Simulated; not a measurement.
# The cost of calculations on C2N

C2N has 3 atoms, and is taken here with a charge of +1 and with spin multiplicity 5, which need not be its ground state. A run at the CCSD(T)/def2-QZVPP level (171 basis functions) took 90 s, on 4 threads of an Arm Neoverse V1. Every run below took under five minutes.

Neighbour distances: C–N 1.19 Å, C–C 1.31 Å. Single points, computed with an electronic-structure code. Settings: unrestricted.

| Method | Basis | Energy (hartree) | Correlation energy (hartree) | Wall time | Hardware | Notes |
| --- | --- | --- | --- | --- | --- | --- |
| LDA | cc-pVDZ (42 functions) | −129.05343 | – | 1.5 s | 1 thread, Arm Neoverse V1 |  |
| PBE | cc-pVDZ (42 functions) | −130.07303 | – | 3.2 s | 1 thread, Arm Neoverse V1 |  |
| r²SCAN | cc-pVDZ (42 functions) | −130.17250 | – | 15 s | 1 thread, Arm Neoverse V1 | also forces |
| HF | cc-pVDZ (42 functions) | −129.59929 | – | 0.54 s | 1 thread, Arm Neoverse V1 |  |
| B3LYP | cc-pVDZ (42 functions) | −130.22332 | – | 3.4 s | 1 thread, Arm Neoverse V1 |  |
| r²SCANh | cc-pVDZ (42 functions) | −130.16527 | – | 13 s | 1 thread, Arm Neoverse V1 |  |
| ωB97M-V | cc-pVDZ (42 functions) | −130.18808 | – | 6.0 s | 1 thread, Arm Neoverse V1 | also forces |
| B2PLYP | cc-pVDZ (42 functions) | −130.09985 | – | 2.6 s | 1 thread, Arm Neoverse V1 | 3 frozen orbitals |
| RPA@PBE | cc-pVDZ (42 functions) | −130.03110 | −0.48683 | 6.0 s | 1 thread, Arm Neoverse V1 | 3 frozen orbitals |
| CCSD(T) | cc-pVDZ (42 functions) | −129.89322 | −0.29531 | 6.0 s | 1 thread, Arm Neoverse V1 | 3 frozen orbitals; also forces |
| CCSD(T) | def2-TZVPP (93 functions) | −129.99340 | −0.35964 | 7.5 s | 1 × NVIDIA H100 + 2 threads, AMD EPYC 7R13 (Zen 3) | 3 frozen orbitals |
| CCSD(T) | def2-QZVPP (171 functions) | −130.01979 | −0.38118 | 90 s | 4 threads, Arm Neoverse V1 | 3 frozen orbitals |
| CCSDT(Q) | cc-pVDZ (42 functions) | −129.89642 | −0.29851 | 31 s | 1 thread, Arm Neoverse V1 | 3 frozen orbitals |

No ratio to PBE/cc-pVDZ is drawn for the higher levels, because of different hardware or settings or searches for a lower state. Some correlated runs don't start from the lowest Hartree–Fock determinant. ⟨S²⟩ of the unrestricted determinant reaches 6.39, against 6.00 for a pure spin state. CCSDT(Q)/cc-pVDZ lies 3.20 millihartree below CCSD(T)/cc-pVDZ. The T1 diagnostic reaches 0.047, so coupled cluster is less dependable here than usual.

The CCSD(T)/def2-QZVPP run was launched with `dft run in.yaml --threads 4 --pin off --events-out ev --progress --plain --max-ram 9574MiB`.

Times are wall-clock times, each measured once on a host shared with other jobs, which makes it rough. Other jobs may have used the GPU too. The program was a development build of December 2026, and later builds may differ in speed. Unless noted, its times include a search for a lower state from other starts. Results belong to these settings; their convergence is not shown here.
